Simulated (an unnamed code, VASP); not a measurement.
# SrSi: results and run times by method

The system is a crystal of composition SrSi.

Starting cell: 4 atoms, space group Cmcm, edges of 6.179, 6.179 and 4.048 Å, angles of 90°, 90° and 134.1°, 27.73 Å³ per atom. Relaxations of cell and atoms, computed with the unnamed code. Settings: a 10×10×10 k mesh; no spin polarisation. Each one ran with 2 threads of an Intel Xeon Platinum 8559C (Emerald Rapids).

| Method | Basis | Relaxed volume (Å³/atom) | Gap (eV) | Wall time |
| --- | --- | --- | --- | --- |
| LDA | PAW, 420 eV | 25.91 | none | 29 s |
| PBE-D3(BJ) | PAW, 420 eV | 26.65 | none | 29 s |
| r²SCAN | PAW, 500 eV | 27.69 | none | 52 s |

No ratio to PBE-D3(BJ) is drawn for r²SCAN, since the runs differ in settings.

Another cell: 4 atoms, space group Cmcm, edges of 6.158, 6.158 and 4.040 Å, angles of 90°, 90° and 133.8°, 27.64 Å³ per atom. Single points with forces and stress, computed with VASP 6.6.1. Settings: no spin polarisation.

| Method | Basis | k mesh | Gap (eV) | Pressure (GPa) | Largest force (eV/Å) | Notes |
| --- | --- | --- | --- | --- | --- | --- |
| PBE | PAW (Si, Sr_sv), 520 eV | 8×8×8 | none | 0.1 | 0.244 | also field gradients |
| PBE0 | PAW (Si, Sr_sv), 400 eV | 3×3×4 | 0.89 | −0.6 | 0.429 |  |

Each step of the PBE0 run was launched with `mpirun -np 1 vasp_std > vasp.out`.

Each time is the wall time of a single run on a host shared with other jobs, which makes it rough. The unnamed code was a development build of December 2026, and later builds may differ in speed. Gaps are read on the k mesh, which can miss the band edges. The results hold for the settings shown, and need not be converged.
